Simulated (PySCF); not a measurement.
How long does TPSSh take for DyNH3F3?

DyNH3F3 has 8 atoms, and is taken here with a charge of −1 and with spin multiplicity 1. A run at the TPSSh level (102 basis functions) took 6.9 s in PySCF, on 2 threads of an Arm Neoverse V2, building on an earlier run.

Neighbour distances: Dy–F 2.21 Å, Dy–N 2.70 Å, N–H 1.02 Å. Single points with forces, run with PySCF 2.14.0. Settings: Dy lcecp-0-SVP with ECP56, F def2-SVP, N def2-SVP, H def2-SVP (102 functions); density fitting; 10 f electrons in the core, outside the multiplicity; started from an earlier run. Each run used 2 threads of an Arm Neoverse V2.

Method  Energy (hartree)  HOMO–LUMO gap (eV)  Wall time
M06-L   −386.96411        4.40                7.3 s
TPSSh   −386.97702        4.87                6.9 s

No cost ratio is given, because of a start from an earlier run.

The TPSSh run was launched with:
    OMP_NUM_THREADS=2 python run.py

Times are wall-clock times, each measured once on a shared host, where other jobs can slow it. Results belong to these settings; their convergence is not shown here.
